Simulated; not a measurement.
# C2H8B2Si at 8 levels of theory: results, times and hardware

C2H8B2Si (SMILES BC1(B)C[SiH2]1) has 13 atoms, and is taken here as neutral and with spin multiplicity 1. A run at the CCSD(T)/def2-TZVPP level (278 basis functions) finished in 2.8 min, on 4 threads of an Arm Neoverse V1.

Neighbour distances include: Si–C 1.83 to 1.90 Å, C–C 1.53 Å, B–C 1.53 Å, Si–H 1.48 Å. Single points, computed with an electronic-structure code. Each run used 4 threads of an Arm Neoverse V1.

| Method | Basis | Energy (hartree) | Correlation energy (hartree) | HOMO–LUMO gap (eV) | Dipole (D) | Wall time | Notes |
| --- | --- | --- | --- | --- | --- | --- | --- |
| PBE-D4 | def2-TZVPP (278 functions) | −419.86243 | – | 4.21 | 2.27 | 3.1 s | also forces |
| r²SCAN-D4 | def2-TZVPP (278 functions) | −420.09925 | – | 4.70 | 2.19 | 6.0 s | also forces |
| PBE0-D4 | def2-TZVPP (278 functions) | −419.92226 | – | 6.17 | – | 3.5 s |  |
| ωB97M-V | def2-TZVPP (278 functions) | −420.11166 | – | 10.20 | 2.22 | 14 s | also forces |
| ωB97X-V | def2-TZVPP (278 functions) | −420.13345 | – | 10.53 | – | 9.5 s |  |
| B2PLYP | def2-TZVPP (278 functions) | −419.95549 | – | – | – | 7.0 s | 9 frozen orbitals |
| MP2 | def2-QZVPP (538 functions) | −419.41472 | −0.71084 | – | – | 31 s | 9 frozen orbitals |
| CCSD(T) | def2-TZVPP (278 functions) | −419.44322 | −0.75451 | – | – | 2.8 min | 9 frozen orbitals |

At the same numerical settings on the same kind of machine, r²SCAN-D4/def2-TZVPP took about 1.9 times as long as PBE-D4/def2-TZVPP, and ωB97M-V/def2-TZVPP about 4.5 times. No ratio to PBE-D4/def2-TZVPP is drawn for the other higher levels, since the runs differ in settings.

The CCSD(T)/def2-TZVPP run was launched with `dft run in.yaml --threads 4 --pin off --events-out ev --progress --plain --max-ram 10444MiB`.

Each time is the wall time of a single run on a host shared with other jobs, which makes it rough. The program was a development build of December 2026, and later builds may differ in speed. Unless noted, its times include a search for a lower state from other starts. The results hold for the settings shown, and need not be converged.
